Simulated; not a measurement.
# The cost of calculations on YSi3

The system is a crystal of composition YSi3. A relaxation of cell and atoms at the r²SCAN level (4 atoms, 6×6×4 k mesh) finished in 46 s, on 1 thread of an Arm Neoverse V1. Every run below took under a minute.

Starting cell: 4 atoms, space group P6/mmm, edges of 4.300, 4.300 and 4.539 Å, angles of 90°, 90° and 120°, 18.17 Å³ per atom. Relaxations of cell and atoms, computed with an electronic-structure code. Settings: a 6×6×4 k mesh; no spin polarisation.
- PBE (plane waves to 420 eV with PAW): 7.1 s on 1 thread of an Intel Xeon 6975P-C (Granite Rapids); relaxed volume 29.26 Å³/atom, no gap
- r²SCAN (plane waves to 500 eV with PAW): 46 s on 1 thread of an Arm Neoverse V1; relaxed volume 29.51 Å³/atom, no gap

No cost ratio is given, since the runs differ in hardware and settings.

The r²SCAN run was launched with `dft run input.yaml --threads 1 --pin off --max-ram 3072MiB --backend cpu --events-out ev --progress --plain --runs-dir out`.

Each time is the wall time of a single run on a host shared with other jobs, which makes it rough. The program was a development build of December 2026, and later builds may differ in speed. The results hold for the settings shown, and need not be converged.
